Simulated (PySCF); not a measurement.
# DyNH3F3: results and run times by method

DyNH3F3 has 8 atoms, and is taken here as neutral and with spin multiplicity 1. A run at the B3LYP level (104 basis functions) took 4.8 s in PySCF, on 2 threads of an Arm Neoverse V2, building on an earlier run. Every run below took under ten seconds.

Neighbour distances: Dy–F 2.03 Å, Dy–N 2.50 Å, N–H 1.02 Å. Single points with forces, computed with PySCF 2.14.0. Settings: Dy lcecp-1-SVP with ECP55, F def2-SVP, N def2-SVP, H def2-SVP (104 functions); density fitting; 9 f electrons in the core, outside the multiplicity; started from an earlier run. Hardware for each run: 2 threads of an Arm Neoverse V2.

| Method | Energy (hartree) | HOMO–LUMO gap (eV) | Dipole (D) | Wall time |
| --- | --- | --- | --- | --- |
| M06-L | −393.15193 | 7.13 | 5.73 | 7.2 s |
| B3LYP | −393.20842 | 7.98 | 5.87 | 4.8 s |

No cost ratio is given, because of a start from an earlier run.

The B3LYP run was launched with `OMP_NUM_THREADS=2 python run.py`.

Times are wall-clock times, each measured once on a shared host, where other jobs can slow it. The results hold for the settings shown, and need not be converged.
